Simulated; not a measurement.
# How long does r²SCAN take for HgCd2Se3?

The system is a crystal of composition HgCd2Se3. A run at the r²SCAN level (6 atoms, 8×8×4 k mesh) took 22 s, on 4 threads of an Intel Xeon 6975P-C (Granite Rapids), building on an earlier run.

Cell: 6 atoms, space group C2, edges of 4.369, 4.369 and 10.049 Å, angles of 95°, 95° and 58.8°, 27.20 Å³ per atom. Single points, run with an electronic-structure code. Settings: no spin polarisation. Hardware for each run: 4 threads of an Intel Xeon 6975P-C (Granite Rapids).

| Method | Basis | k mesh | Gap (eV) | Pressure (GPa) | Largest force (eV/Å) | Wall time | Notes |
| --- | --- | --- | --- | --- | --- | --- | --- |
| PBE | PAW, 420 eV | 6×6×2 | 0.66 | 0.0 | 0.007 | 3.5 s | also forces and stress |
| r²SCAN | PAW, 500 eV | 8×8×4 | 0.97 | – | – | 22 s | started from an earlier run; also analysis of states |

No ratio is drawn from the two times, since the runs differ in settings.

The r²SCAN run was launched with `dft run input.yaml --threads 4 --pin off --max-ram 8192MiB --backend cpu --events-out ev --progress --plain --runs-dir out`.

Each time is the wall time of a single run on a host shared with other jobs, which makes it rough. The times of the program are those of a development build of December 2026. Gaps are read on the k mesh, which can miss the band edges. The results hold for the settings shown, and need not be converged.
